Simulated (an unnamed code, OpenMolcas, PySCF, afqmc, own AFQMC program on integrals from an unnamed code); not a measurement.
How long does full CI take for AlOCl?

AlOCl (SMILES [O]=[Al][Cl]) has 3 atoms, and is taken here as neutral and with spin multiplicity 3, which need not be its ground state. A run at the full CI/STO-3G level (23 basis functions) finished in 1.6 s in the unnamed code, on 1 thread of an Arm Neoverse V2. Every run below took under ten minutes.

Neighbour distances: Al–Cl 2.01 Å, Al–O 1.57 Å. Single points, run with the unnamed code. Settings: STO-3G (23 functions); unrestricted. Each run used 1 thread of an Arm Neoverse V2.

Method    Energy (hartree)  Correlation energy (hartree)  Wall time  Notes
BLYP      −768.65922        –                             28 s
SVWN5     −765.61248        –                             6.3 s
r²SCAN    −768.70520        –                             50 s
HF        −767.37254        –                             0.40 s
B3LYP     −768.75427        –                             8.1 s
PBE0      −768.45035        –                             17 s
r²SCAN0   −768.71999        –                             41 s
B2PLYP    −768.37901        –                             5.7 s      11 frozen orbitals
MP2       −767.40828        −0.03575                      0.82 s     11 frozen orbitals
RPA@PBE   −767.47848        −0.14428                      54 s       11 frozen orbitals
CCSD(T)   −767.42489        −0.05235                      1.0 s      11 frozen orbitals
CCSDT     −767.42557        −0.05303                      1.6 s      11 frozen orbitals
CCSDT(Q)  −767.42578        −0.05324                      3.3 s      11 frozen orbitals
CCSDTQ    −767.42563        −0.05309                      45 s       11 frozen orbitals
full CI   −767.42557        –                             1.6 s      11 frozen orbitals

No ratio to BLYP is drawn for the higher levels, because of different settings or searches for a lower state. CCSDTQ lies 0.74 millihartree below CCSD(T).

The geometry is the same as above. Single points, computed with PySCF 2.14.0. Settings: STO-3G (23 functions); unrestricted. Each run used 1 thread of an Arm Neoverse V1.

Method   Energy (hartree)  Correlation energy (hartree)  Dipole (D)  Notes
PBE      −768.33013        –                             2.42
r²SCAN   −768.70517        –                             2.57
PBE0     −768.45035        –                             2.68
B2PLYP   −768.37901        –                             –           11 frozen orbitals
MP2      −767.40828        −0.03575                      –           11 frozen orbitals
CISD     −767.42102        −0.04848                      –           11 frozen orbitals
CCSD(T)  −767.42489        −0.05235                      –           11 frozen orbitals
CCSDT    −767.42557        −0.05303                      –           11 frozen orbitals

CCSDT lies 0.68 millihartree below CCSD(T).

Another geometry was used too. Neighbour distances: Al–O 1.75 Å. No bond of normal length joins AlO and Cl, which come within 5.67 Å. The geometry need not be a minimum. Single point, run with afqmc (an in-house AFQMC program). Settings: cc-pVDZ (50 functions); unrestricted; 16 correlated electrons; integrals made beforehand. AFQMC/HF (phaseless, with the HF trial state; statistical error 2.62 millihartree) result: energy −776.57346 hartree.

Neighbour distances: Al–Cl 2.01 Å, Al–O 1.57 Å. Single points, computed with OpenMolcas 26.06. Settings: STO-3G (23 functions); unrestricted. Each one ran with 1 thread of an Intel Xeon Platinum 8259CL (Cascade Lake).

Method  Energy (hartree)  Dipole (D)
PBE     −768.33014        2.42
r²SCAN  −768.70522        2.57
HF      −767.37254        2.70
PBE0    −768.45036        2.68

The full CI/STO-3G run was launched with:
    dft run job.yaml --threads 1 --pin off --max-ram 2610MiB --events-out events.jsonl --progress --plain --runs-dir runs

Each time is the wall time of a single run on a shared host, where other jobs can slow it. The times of the unnamed code are those of a development build of December 2026. Unless noted, its times include a search for a lower state from other starts. The results hold for the settings shown, and need not be converged.
